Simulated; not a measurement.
# How long does r²SCAN take for In3AlN4?

The system is a periodic cell of composition In3AlN4. A relaxation of cell and atoms at the r²SCAN level (16 atoms, 4×4×4 k mesh) took 75 s, on 8 threads of an Intel Xeon Platinum 8488C (Sapphire Rapids).

Starting cell: 16 atoms, space group P1, edges of 5.953, 6.505 and 6.873 Å, angles of 105.3°, 90° and 117.2°, 14.12 Å³ per atom. Relaxations of cell and atoms, run with an electronic-structure code. Settings: a 4×4×4 k mesh; no spin polarisation.

| Method | Basis | Relaxed volume (Å³/atom) | Gap (eV) | Wall time | Hardware |
| --- | --- | --- | --- | --- | --- |
| LDA | PAW (an earlier set), 420 eV | 13.67 | 0.66 | 63 s | 8 threads, Arm Neoverse V2 |
| PBE | PAW (an earlier set), 420 eV | 14.49 | 0.45 | 59 s | 8 threads, Arm Neoverse V2 |
| r²SCAN | PAW (an earlier set), 500 eV | 14.10 | 0.87 | 75 s | 8 threads, Intel Xeon Platinum 8488C (Sapphire Rapids) |

No ratio to PBE is drawn for r²SCAN, since the runs differ in hardware and settings.

The r²SCAN run was launched with `dft run input.yaml --threads 8 --pin off --max-ram 22528MiB --backend cpu --events-out ev --progress --plain --runs-dir out`.

Each time is the wall time of a single run on a shared host, where other jobs can slow it. The times of the program are those of a development build of December 2026. Gaps are read on the k mesh, which can miss the band edges. Results belong to these settings; their convergence is not shown here.
